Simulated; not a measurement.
# YbCl2: results and run times by method

The system is a crystal of composition YbCl2. A run at the r²SCAN level (3 atoms, 14×14×14 k mesh) finished in 69 s, on 2 threads of an Arm Neoverse V2.

Cell: 3 atoms, space group I4/mmm, edges of 7.252 Å, angles of 152°, 152° and 40°, 27.92 Å³ per atom. Single points with forces, stress and populations, run with an electronic-structure code. Settings: a 14×14×14 k mesh; no spin polarisation. Each run used 2 threads of an Arm Neoverse V2.
- LDA (plane waves to 420 eV with PAW): 20 s; no gap, pressure −4.3 GPa, largest force 0.438 eV/Å
- PBEsol (plane waves to 420 eV with PAW): 20 s; no gap, pressure −2.3 GPa, largest force 0.261 eV/Å
- r²SCAN (plane waves to 500 eV with PAW; also fields on a grid): 69 s; gap 0.20 eV, pressure −1.1 GPa, largest force 0.082 eV/Å

No ratio to LDA is drawn for r²SCAN, since the runs differ in settings.

The r²SCAN run was launched with `dft run input.yaml --threads 2 --pin off --max-ram 2662MiB --backend cpu --events-out ev --progress --plain --runs-dir out`.

Each time is the wall time of a single run on a host shared with other jobs, which makes it rough. The times of the program are those of a development build of December 2026. Gaps are read on the k mesh, which can miss the band edges. The results hold for the settings shown, and need not be converged.
